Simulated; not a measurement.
# How long does r²SCAN take for Ni12?

The system is a supercell of composition Ni12. A relaxation of the atoms and part of the cell at the r²SCAN+rVV10 level (12 atoms, 27×27×4 k mesh) needed 37 min, on 8 threads of an AMD EPYC (Zen 3).

Starting cell: 12 atoms, edges of 2.452, 2.452 and 24.027 Å, angles of 90°, 90° and 120°, 10.43 Å³ per atom. Relaxation of the atoms and part of the cell, computed with an electronic-structure code. Further output: populations and fields on a grid. Settings: plane waves to 500 eV with PAW (an earlier set); a 27×27×4 k mesh; spin-polarised. r²SCAN+rVV10 took 37 min on 8 threads of an AMD EPYC (Zen 3). Result: relaxed volume 10.42 Å³/atom, no gap, net moment 8.91 μB.

Another structure of this composition, at the start: 12 atoms, edges of 2.449, 2.449 and 23.996 Å, angles of 90°, 90° and 120°, 10.39 Å³ per atom. Relaxation of the atoms and part of the cell, run with an electronic-structure code. Further output: populations and fields on a grid. Settings: plane waves to 420 eV with PAW (an earlier set); a 24×24×4 k mesh; spin-polarised. PBEsol took 2.9 min on 6 threads of an Intel Xeon 6975P-C (Granite Rapids). Result: relaxed volume 10.39 Å³/atom, no gap, net moment 7.67 μB.

The r²SCAN+rVV10 run was launched with `dft run input.yaml --threads 8 --pin off --max-ram 22528MiB --backend cpu --events-out ev --progress --plain --runs-dir out`.

Times are wall-clock times, each measured once on a shared host, where other jobs can slow it. The program was a development build of December 2026, and later builds may differ in speed. With spin, its times can include a search for a lower state. Some runs may not have reached the lowest state. Results belong to these settings; their convergence is not shown here.
